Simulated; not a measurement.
# How long does PBE0 take for LiMgNH2?

LiMgNH2 (SMILES [Li-]1[NH2+][Mg]1) has 5 atoms, and is taken here as neutral and with spin multiplicity 3, which need not be its ground state. A run at the PBE0/def2-TZVPD level (107 basis functions) needed 3.3 s, on 1 thread of an Intel Xeon 6975P-C (Granite Rapids).

Neighbour distances: Mg–N 2.11 Å, Li–Mg 2.79 Å, Li–N 1.89 Å, N–H 1.03 Å. Single point, computed with an electronic-structure code. Settings: def2-TZVPD (107 functions); unrestricted. PBE0 took 3.3 s on 1 thread of an Intel Xeon 6975P-C (Granite Rapids). Result: energy −263.37031 hartree.

Another geometry was used too. Neighbour distances: Mg–N 2.09 Å, Li–Mg 2.47 Å, Li–N 1.98 Å, N–H 1.02 to 1.03 Å. Single point, computed with an electronic-structure code. Settings: def2-SVP (51 functions); unrestricted; no search from other starts. r²SCAN-D4 took 1.3 s on 1 thread of an Intel Xeon 6975P-C (Granite Rapids). Result: energy −263.34475 hartree.

The PBE0/def2-TZVPD run was launched with `dft run input.yaml --threads 1 --pin off --max-ram 2610MiB --events-out events.jsonl --progress --plain --runs-dir runs`.

Each time is the wall time of a single run on a shared host, where other jobs can slow it. The program was a development build of December 2026, and later builds may differ in speed. Unless noted, its times include a search for a lower state from other starts. The results hold for the settings shown, and need not be converged.
